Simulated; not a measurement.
What r²SCAN and CCSD(T) cost for C6H4O2Se

C6H4O2Se (SMILES O=Cc1c[se]c(C=O)c1) has 13 atoms, and is taken here as neutral and with spin multiplicity 1. A run at the CCSD(T)/def2-SVP level (164 basis functions) took 4.1 min, on 2 threads of an Intel Xeon at 2.5 GHz (Skylake/Cascade Lake). Every run below took under five minutes.

Neighbour distances: C–Se 1.85 to 1.89 Å, C–O 1.21 Å, C–C 1.38 to 1.48 Å, C–H 1.09 to 1.12 Å. Single points, run with an electronic-structure code. Each run used 2 threads of an Intel Xeon at 2.5 GHz (Skylake/Cascade Lake).

Method   Basis                       Energy (hartree)  Correlation energy (hartree)  Wall time  Notes
MP2      def2-TZVPP (352 functions)  −2780.87595       −1.66375                      58 s       17 frozen orbitals
CCSD(T)  def2-SVP (164 functions)    −2779.92862       −1.45148                      4.1 min    17 frozen orbitals

No ratio is drawn from the two times, since the runs differ in settings.

Another geometry was used too. Neighbour distances: C–Se 1.83 to 1.88 Å, C–O 1.20 Å, C–C 1.37 to 1.46 Å, C–H 1.08 to 1.11 Å. Single point, run with an electronic-structure code. Settings: def2-SVP (164 functions); no search from other starts. r²SCAN-D4 took 8.1 s on 2 threads of an Intel Xeon at 2.5 GHz (Skylake/Cascade Lake). Result: energy −2782.22942 hartree, HOMO–LUMO gap 3.04 eV.

The CCSD(T)/def2-SVP run was launched with:
    dft run input.yaml --threads 2 --pin off --max-ram 5220MiB --events-out events.jsonl --progress --plain --runs-dir runs

Times are wall-clock times, each measured once on a shared host, where other jobs can slow it. The program was a development build of December 2026, and later builds may differ in speed. Unless noted, its times include a search for a lower state from other starts. The results hold for the settings shown, and need not be converged.
